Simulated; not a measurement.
# What PBE and RPA@PBE cost for C18H22

C18H22 has 40 atoms, and is taken here as neutral and with spin multiplicity 1. A run at the RPA@PBE/def2-TZVP level (690 basis functions) took 9.0 s, on one NVIDIA H100 GPU and 2 threads of an AMD EPYC 7R13 (Zen 3), building on an earlier run. Every run below took under ten seconds.

Neighbour distances: C–C 1.36 to 1.49 Å, C–H 1.10 to 1.11 Å. Single points, computed with an electronic-structure code. Settings: def2-TZVP (690 functions); no search from other starts; started from an earlier run. Hardware for each run: one NVIDIA H100 GPU and 2 threads of an AMD EPYC 7R13 (Zen 3).

| Method | Energy (hartree) | Correlation energy (hartree) | HOMO–LUMO gap (eV) | Dipole (D) | Wall time | Notes |
| --- | --- | --- | --- | --- | --- | --- |
| PBE-D4 | −698.38795 | – | 1.15 | 0.17 | 3.7 s | density fitting; also forces |
| r²SCAN-D4 | −698.87285 | – | 1.25 | – | 3.7 s | density fitting |
| PBE0-D4 | −698.44683 | – | 2.31 | – | 3.7 s | density fitting |
| MP2 | −697.38680 | −2.86251 | – | – | 8.0 s | 18 frozen orbitals |
| RPA@PBE | −698.98952 | −4.64721 | – | – | 9.0 s | 18 frozen orbitals |

No ratio to PBE-D4 is drawn for the higher levels, since the runs differ in settings.

The RPA@PBE run was launched with `dft run in.yaml --threads 2 --pin off --events-out ev --progress --plain --max-ram 20480MiB --backend cuda --devices 0, --max-vram 18GiB`.

Times are wall-clock times, each measured once on a shared host, where other jobs can slow it. Other jobs may have used the GPU too. The times of the program are those of a development build of December 2026. The results hold for the settings shown, and need not be converged.
